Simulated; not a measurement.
How long does CCSD(T) take for C2H2ClGa?

C2H2ClGa has 6 atoms, and is taken here with a charge of +1 and with spin multiplicity 2. A run at the CCSD(T)/cc-pVDZ level (83 basis functions) finished in 35 s, on 1 thread of an AMD EPYC 9R45 (Zen 5). Every run below took under five minutes.

Neighbour distances include: Ga–Cl 2.14 Å, Ga–C 1.90 Å, C–C 1.21 Å, Ga–H 1.55 Å. Single points, computed with an electronic-structure code. Settings: cc-pVDZ (83 functions); unrestricted. Each one ran with 1 thread of an AMD EPYC 9R45 (Zen 5).

Method   Energy (hartree)  Correlation energy (hartree)  Wall time  Notes
BLYP     −2462.08976       –                             8.7 s
PBE      −2461.46338       –                             8.1 s
r²SCAN   −2461.95349       –                             20 s
HF       −2459.27388       –                             6.9 s
B3LYP    −2462.10497       –                             17 s
PBE0     −2461.53489       –                             18 s
ωB97M-V  −2461.87524       –                             77 s
B2PLYP   −2461.39444       –                             14 s       16 frozen orbitals
MP2      −2459.67708       −0.40320                      9.3 s      16 frozen orbitals
RPA@PBE  −2459.96384       −0.78341                      12 s       16 frozen orbitals
CCSD(T)  −2459.73820       −0.46432                      35 s       16 frozen orbitals

No ratio to PBE is drawn for the higher levels, because of different settings or searches for a lower state. MP2 gives 87 % of the correlation energy of CCSD(T).

The CCSD(T) run was launched with:
    dft run run.yaml --threads 1 --pin off --max-ram 2610MiB --events-out events.jsonl --progress --plain --runs-dir runs

Each time is the wall time of a single run on a host shared with other jobs, which makes it rough. The program was a development build of December 2026, and later builds may differ in speed. Unless noted, its times include a search for a lower state from other starts. Results belong to these settings; their convergence is not shown here.
